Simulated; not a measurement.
# Timings for Sn3Ge29: LDA and r²SCAN

The system is a periodic cell of composition Sn3Ge29. A run at the r²SCAN level (64 atoms, 2×2×2 k mesh) needed 3.8 min, on 16 threads of an Intel Xeon at 2.5 GHz (Skylake/Cascade Lake).

Starting cell: 64 atoms, space group P1, edges of 11.316 Å, angles of 90°, 22.64 Å³ per atom. Relaxation of cell and atoms, computed with an electronic-structure code. Settings: plane waves to 420 eV with PAW; a 2×2×2 k mesh; no spin polarisation. LDA took 11 min on 16 threads of an Intel Xeon at 2.5 GHz (Skylake/Cascade Lake). Result: relaxed volume 23.24 Å³/atom, gap 0.04 eV.

Another cell: 64 atoms, space group P1, edges of 11.366, 11.363 and 11.353 Å, angles of 90°, 90.1° and 90.2°, 22.91 Å³ per atom. Single point with analysis of states, run with an electronic-structure code. Settings: plane waves to 500 eV with PAW; a 2×2×2 k mesh; no spin polarisation. r²SCAN took 3.8 min on 16 threads of an Intel Xeon at 2.5 GHz (Skylake/Cascade Lake). Result: gap 0.22 eV.

The r²SCAN run was launched with `dft run input.yaml --threads 16 --pin off --max-ram 40960MiB --backend cpu --events-out ev --progress --plain --runs-dir out`.

Each time is the wall time of a single run on a host shared with other jobs, which makes it rough. The program was a development build of December 2026, and later builds may differ in speed. Gaps are read on the k mesh, which can miss the band edges. Results belong to these settings; their convergence is not shown here.
